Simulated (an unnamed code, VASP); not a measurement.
# What PBE and G₀W₀@PBEsol cost for SiO2

The system is a crystal of composition SiO2. A run at the G₀W₀@PBEsol level (12 atoms, 4×4×4 k mesh) needed 20 s in the unnamed code, on one NVIDIA H100 GPU and 2 threads of an AMD EPYC 7R13 (Zen 3).

Cell: 12 atoms, space group I4/mmm, edges of 6.842 Å, angles of 98.4°, 98.4° and 135.1°, 17.41 Å³ per atom. Single points, computed with the unnamed code. Settings: a 4×4×4 k mesh; no spin polarisation.

| Method | Basis | Gap (eV) | Pressure (GPa) | Largest force (eV/Å) | Wall time | Hardware | Notes |
| --- | --- | --- | --- | --- | --- | --- | --- |
| PBE | PAW, 420 eV | 5.46 | 3.7 | 0.216 | 2.2 s | 4 threads, Arm Neoverse V1 | also forces and stress |
| r²SCAN | PAW, 500 eV | 6.08 | 0.1 | 0.025 | 4.7 s | 2 threads, Intel Xeon 6975P-C (Granite Rapids) | also forces and stress |
| HSE06 | PAW, 420 eV | 7.15 | −0.1 | 0.021 | 55 s | 1 × NVIDIA H100 + 2 threads, AMD EPYC 7R13 (Zen 3) | also forces, stress and bands on a path |
| PBE0 | PAW, 420 eV | 7.91 | −0.2 | 0.020 | 55 s | 1 × NVIDIA H100 + 2 threads, AMD EPYC 7R13 (Zen 3) | also forces, stress and bands on a path |
| G₀W₀@PBEsol | PAW, 420 eV | 8.34 | – | – | 20 s | 1 × NVIDIA H100 + 2 threads, AMD EPYC 7R13 (Zen 3) | 405 empty bands; screening to 90 eV; contour deformation |

No ratio to PBE is drawn for the higher levels, since the runs differ in hardware and settings. The gap is 1.69 eV wider with HSE06 than with PBE. The 8.34 eV of G₀W₀@PBEsol is a quasiparticle gap; its starting point has 5.52 eV.

The starting cell is the same as above. Relaxations of cell and atoms, run with the unnamed code. Settings: no spin polarisation.

| Method | Basis | k mesh | Relaxed volume (Å³/atom) | Gap (eV) | Wall time | Hardware |
| --- | --- | --- | --- | --- | --- | --- |
| PBE | all-electron LAPW | 5×5×5 | 17.83 | 5.36 | 3.9 min | 8 threads, Intel Xeon at 2.5 GHz (Skylake/Cascade Lake) |
| r²SCAN | PAW, 500 eV | 6×6×6 | 17.42 | 6.08 | 51 s | 4 threads, Intel Xeon at 2.7 GHz |

No cost ratio is given, since the runs differ in hardware and settings.

Another cell: 12 atoms, space group I4/mmm, edges of 6.841 Å, angles of 98.4°, 98.4° and 135°, 17.42 Å³ per atom. Single points with forces and stress, run with VASP 6.6.1. Settings: plane waves to 520 eV with PAW (O, Si); no spin polarisation.

| Method | k mesh | Gap (eV) | Pressure (GPa) | Largest force (eV/Å) | Hardware | Notes |
| --- | --- | --- | --- | --- | --- | --- |
| PBE | 6×6×6 | 5.45 | 3.6 | 0.190 | 1 MPI rank, Intel Xeon Platinum 8488C (Sapphire Rapids) | also fields on a grid |
| r²SCAN | 6×6×6 | 6.07 | 0.1 | 0.033 | 1 MPI rank, AMD EPYC 9R45 (Zen 5) |  |
| PBE0 | 4×4×4 | 7.91 | −0.4 | 0.040 | 8 MPI ranks, Intel Xeon Platinum 8488C (Sapphire Rapids) | PRECFOCK = Fast |

The gap is 0.62 eV wider with r²SCAN than with PBE.

Each step of the PBE0 (VASP) run was launched with `mpirun -np 8 vasp_std > vasp.out`.

Each time is the wall time of a single run on a shared host, where other jobs can slow it. Other jobs may have used the GPU too. The unnamed code was a development build of December 2026, and later builds may differ in speed. Gaps are read on the k mesh, which can miss the band edges. Results belong to these settings; their convergence is not shown here.
